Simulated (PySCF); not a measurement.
## Electronic structure of BH9O2Si3 (SMILES B[SiH2]O[SiH2]O[SiH3]) in real space

```yaml
atoms:
  - { symbol: B, position_ang: [2.4492, 0.9423, -0.0916] }
  - { symbol: Si, position_ang: [1.6514, -0.6217, 0.7684] }
  - { symbol: O, position_ang: [0.5253, -1.3376, -0.1880] }
  - { symbol: Si, position_ang: [-0.8455, -1.2068, -1.0215] }
  - { symbol: O, position_ang: [-1.8306, -0.1133, -0.3425] }
  - { symbol: Si, position_ang: [-2.1335, 0.9727, 0.8154] }
  - { symbol: H, position_ang: [3.3434, 1.5115, 0.4041] }
  - { symbol: H, position_ang: [2.0695, 1.3556, -1.1183] }
  - { symbol: H, position_ang: [0.9677, -0.3318, 2.0473] }
  - { symbol: H, position_ang: [2.5306, -1.7764, 1.0276] }
  - { symbol: H, position_ang: [-1.5036, -2.4995, -0.9332] }
  - { symbol: H, position_ang: [-0.5486, -0.6925, -2.3525] }
  - { symbol: H, position_ang: [-2.2466, 0.2849, 2.1014] }
  - { symbol: H, position_ang: [-1.0384, 1.9481, 0.8556] }
  - { symbol: H, position_ang: [-3.3947, 1.5726, 0.3870] }
```

Geometry: GFN2-xTB.

Theory: PBE0/def2-SVP in PySCF.

[The picture that belongs here is missing.]

Figure 1. (a) electron localisation function; (b) electrostatic potential; (c) electron density on the plane of atoms O3, Si4 and O5. Grey discs cover the atomic cores in the ELF map.

Q: What does the map show?

A:
- The plane passes through O, Si and H nuclei.
- Si–O (1.61 Å): the density is about 1.1 e/Å³ at the midpoint; the ELF peaks at about 0.85 between the atoms.
- Si–H (1.46 Å): ρ at the midpoint is about 0.81 e/Å³; the ELF climbs to about 1 towards the hydrogen, as it does in any bond to H.
- The ELF also peaks beside O3 and O5, away from the bonds: lone pairs.
- Outside the dense part of the molecule the potential is most negative (−1.0 V) near O5.

[The picture that belongs here is missing.]

Figure 2. The electrostatic potential painted on the density surface at 0.002 e/bohr³, seen at a tilt and from behind; red is negative and blue positive. The bare structure is drawn below in the same view.

Q: Describe the electrostatic potential map.

A: The most negative region (about −0.8 V, or −18 kcal/mol for a unit charge) lies over O3 and O5, the most positive (about +2.1 V, or +48 kcal/mol for a unit charge) over B1.

Q: What dipole moment does the calculation give?

A: Its dipole moment is 1.28 D.

[The picture that belongs here is missing.]

Figure 3. The HOMO at ±0.08 Å⁻³ᐟ² (yellow and cyan are the two phases), seen from one side.

Q: What is the character of this orbital?

A: By Hirshfeld shares it lies mainly on O3 (25 %), B1 (15 %), Si2 (15 %), Si4 (10 %), H12 (10 %) and H11 (10 %). Its energy is −8.01 eV.

Cost: the PBE0/pcSseg-1 NMR shielding run behind this (15 atoms in its input) took 26 s of wall time on one thread (processor not recorded).
